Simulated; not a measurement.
Timings for C2H3FGeLi2: HF and r²SCAN

C2H3FGeLi2 has 9 atoms, and is taken here as neutral and with spin multiplicity 1. A run at the r²SCAN-D4/def2-SVP level (107 basis functions) took 2.3 s, on 2 threads of an Intel Xeon at 2.7 GHz.

Neighbour distances include: Ge–C 1.84 Å, Li–Ge 2.66 to 2.76 Å, C–C 1.32 Å, Li–F 1.65 Å. Single points, computed with an electronic-structure code. Each run used 2 threads of an Intel Xeon at 2.7 GHz.

Method     Basis                     Energy (hartree)  Wall time  Notes
r²SCAN-D4  def2-SVP (107 functions)  −2269.36135       2.3 s      no search from other starts
HF         STO-3G (46 functions)     −2240.94790       0.51 s

No cost ratio is given, since the runs differ in settings.

The r²SCAN-D4/def2-SVP run was launched with:
    dft run input.yaml --threads 2 --pin off --max-ram 4350MiB --events-out events.jsonl --progress --plain --runs-dir runs

Each time is the wall time of a single run on a shared host, where other jobs can slow it. The times of the program are those of a development build of December 2026. Unless noted, its times include a search for a lower state from other starts. The results hold for the settings shown, and need not be converged.
